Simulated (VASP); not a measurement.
# How long does r²SCAN take for CmSb?

The system is a periodic cell of composition CmSb. A run at the r²SCAN level (2 atoms, 10×10×10 k mesh) needed 37 min in VASP, with 1 MPI rank on an Intel Xeon 6975P-C (Granite Rapids).

Cell: 2 atoms, edges of 4.470 Å, angles of 59.9°, 31.49 Å³ per atom. Single points with forces and stress, run with VASP 6.6.1. Settings: a 10×10×10 k mesh.

| Method | Basis | Gap (eV) | Pressure (GPa) | Net moment (μB) | Wall time | Hardware | Notes |
| --- | --- | --- | --- | --- | --- | --- | --- |
| PBE | PAW (Cm, Sb), 500 eV | none | −5.4 | – | 7.4 min | 1 MPI rank, AMD EPYC (Zen 3) | no spin polarisation |
| r²SCAN | PAW (Cm, Sb), 800 eV | none | −0.2 | 7.00 | 37 min | 1 MPI rank, Intel Xeon 6975P-C (Granite Rapids) | spin-polarised; also populations |

No cost ratio is given, since the runs differ in hardware and settings. The time of r²SCAN includes a first step with PBE, which took 19 min.

Each step of the r²SCAN run was launched with `mpirun -np 1 vasp_std > vasp.out`.

Times are wall-clock times, each measured once on a shared host, where other jobs can slow it. Some runs may not have reached the lowest state. The results hold for the settings shown, and need not be converged.
